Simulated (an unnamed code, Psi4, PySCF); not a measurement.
# What PBE and CCSDT(Q) cost for C2H2O

C2H2O has 5 atoms, and is taken here as neutral and with spin multiplicity 1. A run at the CCSDT(Q)/cc-pVTZ level (118 basis functions) finished in 33 s in the unnamed code, on one NVIDIA H100 GPU and 2 threads of an AMD EPYC 7R13 (Zen 3).

Neighbour distances: C–O 1.18 Å, C–C 1.32 Å, C–H 1.08 Å. Single points, run with the unnamed code.

| Method | Basis | Energy (hartree) | Correlation energy (hartree) | HOMO–LUMO gap (eV) | Wall time | Hardware | Notes |
| --- | --- | --- | --- | --- | --- | --- | --- |
| BLYP | cc-pVQZ (225 functions) | −152.64147 | – | – | 20 s | 1 × NVIDIA H100 + 2 threads, AMD EPYC 7R13 (Zen 3) |  |
| PBE | cc-pVQZ (225 functions) | −152.49694 | – | 3.66 | 17 s | 1 × NVIDIA H100 + 2 threads, AMD EPYC 7R13 (Zen 3) |  |
| r²SCAN | cc-pVQZ (225 functions) | −152.58796 | – | – | 16 s | 1 × NVIDIA H100 + 2 threads, AMD EPYC 7R13 (Zen 3) |  |
| HF | cc-pVQZ (225 functions) | −151.79242 | – | – | 6.0 s | 1 thread, AMD EPYC 7R13 (Zen 3) | unrestricted |
| B3LYP | cc-pVQZ (225 functions) | −152.67534 | – | – | 24 s | 1 × NVIDIA H100 + 2 threads, AMD EPYC 7R13 (Zen 3) |  |
| PBE0 | cc-pVQZ (225 functions) | −152.49320 | – | 6.07 | 21 s | 1 × NVIDIA H100 + 2 threads, AMD EPYC 7R13 (Zen 3) |  |
| ωB97M-V | cc-pVQZ (225 functions) | −152.61627 | – | 10.62 | 23 s | 1 × NVIDIA H100 + 2 threads, AMD EPYC 7R13 (Zen 3) |  |
| B2PLYP | cc-pVQZ (225 functions) | −152.56669 | – | – | 19 s | 1 × NVIDIA H100 + 2 threads, AMD EPYC 7R13 (Zen 3) | 3 frozen orbitals |
| RPA@PBE | cc-pVQZ (225 functions) | −152.67390 | −0.91689 | – | 24 s | 1 × NVIDIA H100 + 2 threads, AMD EPYC 7R13 (Zen 3) | 3 frozen orbitals |
| CCSD(T) | cc-pVQZ (225 functions) | −152.40315 | −0.61072 | – | 2.3 s | 1 × NVIDIA H100 + 2 threads, AMD EPYC 7R13 (Zen 3) | 3 frozen orbitals |
| BCCD(T) | cc-pVQZ (225 functions) | −152.40345 | −0.61102 | – | 16 s | 1 × NVIDIA H100 + 2 threads, AMD EPYC 7R13 (Zen 3) | 3 frozen orbitals |
| CCSDT(Q) | cc-pVTZ (118 functions) | −152.36007 | −0.57856 | – | 33 s | 1 × NVIDIA H100 + 2 threads, AMD EPYC 7R13 (Zen 3) | 3 frozen orbitals |
| CCSDTQ | STO-3G (17 functions) | −149.94732 | −0.22180 | – | 11 s | 1 thread, AMD EPYC 7R13 (Zen 3) | 3 frozen orbitals |
| full CI | STO-3G (17 functions) | −149.94735 | – | – | 17 s | 1 thread, AMD EPYC 7R13 (Zen 3) | 3 frozen orbitals |

At the same numerical settings on the same kind of machine, full CI/STO-3G took about 1.6 times as long as CCSDTQ/STO-3G. A busy host probably lengthened several of these runs.

Neighbour distances at the start: C–O 1.16 Å, C–C 1.31 Å, C–H 1.08 Å. Geometry optimisations, run with the unnamed code.

| Method | Basis | Energy (hartree) | Correlation energy (hartree) | Dipole (D) | Wall time | Hardware | Notes |
| --- | --- | --- | --- | --- | --- | --- | --- |
| PBE-D4 | def2-TZVPP (121 functions) | −152.49286 | – | 1.42 | 9.4 s | 2 threads, Arm Neoverse N1 |  |
| r²SCAN-D4 | def2-TZVPP (121 functions) | −152.58347 | – | 1.44 | 14 s | 2 threads, Arm Neoverse N1 |  |
| B3LYP-D4 | def2-TZVPP (121 functions) | −152.67329 | – | 1.47 | 13 s | 2 threads, Arm Neoverse N1 |  |
| B2PLYP | def2-TZVPP (121 functions) | −152.55069 | – | – | 43 s | 2 threads, Arm Neoverse N1 | 3 frozen orbitals |
| MP2 | def2-TZVPP (121 functions) | −152.32807 | −0.53787 | – | 10 s | 2 threads, Intel Xeon Platinum 8488C (Sapphire Rapids) | 3 frozen orbitals |
| CCSD(T) | cc-pV(T+d)Z | −152.35837 | −0.57482 | – | 78 s | 4 threads, Arm Neoverse V2 | 3 frozen orbitals |

No ratio to PBE-D4/def2-TZVPP is drawn for the higher levels, because of different hardware or settings or possibly different numbers of steps.

Neighbour distances: C–O 1.16 Å, C–C 1.31 Å, C–H 1.08 Å. Single points, run with Psi4 1.11.

| Method | Basis | Energy (hartree) | Correlation energy (hartree) | HOMO–LUMO gap (eV) | Dipole (D) | Hardware | Notes |
| --- | --- | --- | --- | --- | --- | --- | --- |
| PBE | aug-cc-pVDZ (87 functions) | −152.44633 | – | 3.76 | 1.37 | 1 thread, AMD EPYC 7R43 (Zen 3) | also forces |
| r²SCAN | aug-cc-pVDZ (87 functions) | −152.53851 | – | 4.29 | 1.45 | 1 thread, AMD EPYC 7R43 (Zen 3) |  |
| HF | aug-cc-pVDZ (87 functions) | −151.74871 | – | 10.91 | 1.77 | 1 thread, Intel Xeon 6975P-C (Granite Rapids) | also forces |
| PBE0 | def2-SVP (52 functions) | −152.31201 | – | 6.21 | 1.35 | 1 thread, Intel Xeon Platinum 8259CL (Cascade Lake) | also forces |
| DSD-PBEP86 | aug-cc-pVDZ (87 functions) | −152.32500 | – | – | – | 1 thread, Intel Xeon Platinum 8259CL (Cascade Lake) | 3 frozen orbitals; density fitting for correlation |
| MP2 | aug-cc-pVDZ (87 functions) | −152.20280 | −0.45409 | – | – | 1 thread, Intel Xeon 6975P-C (Granite Rapids) | 3 frozen orbitals |
| MP3 | aug-cc-pVDZ (87 functions) | −152.21047 | −0.46176 | – | – | 1 thread, Intel Xeon Platinum 8259CL (Cascade Lake) | 3 frozen orbitals |
| CCSD | aug-cc-pVDZ (87 functions) | −152.21714 | −0.46842 | – | – | 1 thread, Intel Xeon 6975P-C (Granite Rapids) | 3 frozen orbitals |

MP2/aug-cc-pVDZ gives 97 % of the correlation energy of CCSD/aug-cc-pVDZ.

Another geometry was used too. Neighbour distances: C–O 1.16 Å, C–C 1.32 Å, C–H 1.09 Å. Single points, run with PySCF 2.14.0 (with in-house routines). Settings: ma-def2-TZVP (117 functions). Each run used 1 thread of an Arm Neoverse V1.

| Method | Energy (hartree) | Correlation energy (hartree) | HOMO–LUMO gap (eV) | Dipole (D) | Notes |
| --- | --- | --- | --- | --- | --- |
| PBE-D3(BJ) | −152.49269 | – | 3.72 | 1.39 | density fitting |
| r²SCAN-D3(BJ) | −152.58288 | – | 4.24 | 1.45 | density fitting |
| HF | −151.78984 | – | 11.19 | 1.77 | density fitting |
| B3LYP-D3(BJ) | −152.67326 | – | 5.61 | 1.50 | density fitting |
| MP2 | −152.32263 | −0.53272 | – | – | 3 frozen orbitals |
| CCSD(T) | −152.35801 | −0.56810 | – | – | 3 frozen orbitals |

No ratio to PBE-D3(BJ) is drawn for the higher levels, because of different settings or a very short run. MP2 gives 94 % of the correlation energy of CCSD(T).

The CCSDT(Q)/cc-pVTZ run was launched with `dft run in.yaml --threads 2 --pin off --events-out ev --progress --plain --max-ram 16896MiB --backend cuda --devices 0, --max-vram 18GiB`.

Each time is the wall time of a single run on a shared host, where other jobs can slow it. Other jobs may have used the GPU too. The unnamed code was a development build of December 2026, and later builds may differ in speed. Unless noted, its times include a search for a lower state from other starts. Results belong to these settings; their convergence is not shown here.
